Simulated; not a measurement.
# What HF and r²SCAN cost for Si2H3O2Cl

Si2H3O2Cl (SMILES O[SiH](Cl)[O+]=[SiH]) has 8 atoms, and is taken here with a charge of +1 and with spin multiplicity 2. A run at the r²SCAN-D4/def2-SVP level (97 basis functions) took 2.0 s, on 2 threads of an Intel Xeon Platinum 8375C (Ice Lake). Every run below took under ten seconds.

Neighbour distances: Si–Cl 1.97 Å, Si–O 1.54 to 1.76 Å, Si–H 1.44 to 1.46 Å, O–H 0.96 Å. Single points, run with an electronic-structure code. Settings: unrestricted. Each one ran with 2 threads of an Intel Xeon Platinum 8375C (Ice Lake).

| Method | Basis | Energy (hartree) | Wall time | Notes |
| --- | --- | --- | --- | --- |
| r²SCAN-D4 | def2-SVP (97 functions) | −1190.65677 | 2.0 s | no search from other starts |
| HF | STO-3G (40 functions) | −1175.09542 | 0.26 s |  |

No cost ratio is given, since the runs differ in settings.

The r²SCAN-D4/def2-SVP run was launched with `dft run input.yaml --threads 2 --pin off --max-ram 4350MiB --events-out events.jsonl --progress --plain --runs-dir runs`.

Times are wall-clock times, each measured once on a host shared with other jobs, which makes it rough. The program was a development build of December 2026, and later builds may differ in speed. Unless noted, its times include a search for a lower state from other starts. Results belong to these settings; their convergence is not shown here.
